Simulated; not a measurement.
# What PBE and CCSDT(Q) cost for CHGeSi

CHGeSi has 4 atoms, and is taken here with a charge of +1 and with spin multiplicity 3, which need not be its ground state. A run at the CCSDT(Q)/cc-pVDZ level (64 basis functions) took 2.5 min, on 1 thread of an Arm Neoverse V1. Every run below took under five minutes.

Neighbour distances: Ge–Si 2.25 Å, Si–C 1.74 Å, Ge–H 1.79 Å, Si–H 1.70 Å. Single points, run with an electronic-structure code. Settings: cc-pVDZ (64 functions). Each run used 1 thread of an Arm Neoverse V1.

| Method | Energy (hartree) | Correlation energy (hartree) | Wall time | Notes |
| --- | --- | --- | --- | --- |
| PBE | −2404.12985 | – | 18 s | unrestricted |
| r²SCAN | −2404.57901 | – | 36 s | unrestricted |
| HF | −2402.25711 | – | 9.5 s | unrestricted |
| B3LYP | −2404.69677 | – | 13 s | unrestricted |
| PBE0 | −2404.20260 | – | 9.0 s | unrestricted |
| ωB97M-V | −2404.47983 | – | 39 s | unrestricted |
| B2PLYP | −2404.04757 | – | 15 s | 20 frozen orbitals; unrestricted |
| RPA@PBE | −2402.63502 | −0.45170 | 20 s | 20 frozen orbitals; unrestricted |
| SC-NEVPT2(10,10) | −2402.47037 | – | 44 s | frozen core; restricted open-shell |
| CCSD(T) | −2402.51423 | −0.25712 | 44 s | 20 frozen orbitals; unrestricted |
| CCSDT(Q) | −2402.52142 | −0.26430 | 2.5 min | 20 frozen orbitals; unrestricted |

No ratio to PBE is drawn for the higher levels, because of different settings or searches for a lower state. ⟨S²⟩ of the unrestricted determinant reaches 2.89, against 2.00 for a pure spin state. CCSDT(Q) lies 7.19 millihartree below CCSD(T). The T1 diagnostic reaches 0.074, so coupled cluster is less dependable here than usual.

The CCSDT(Q) run was launched with `dft run in.yaml --threads 1 --pin off --events-out ev --progress --plain --max-ram 2393MiB`.

Times are wall-clock times, each measured once on a shared host, where other jobs can slow it. The times of the program are those of a development build of December 2026. Unless noted, its times include a search for a lower state from other starts. The results hold for the settings shown, and need not be converged.
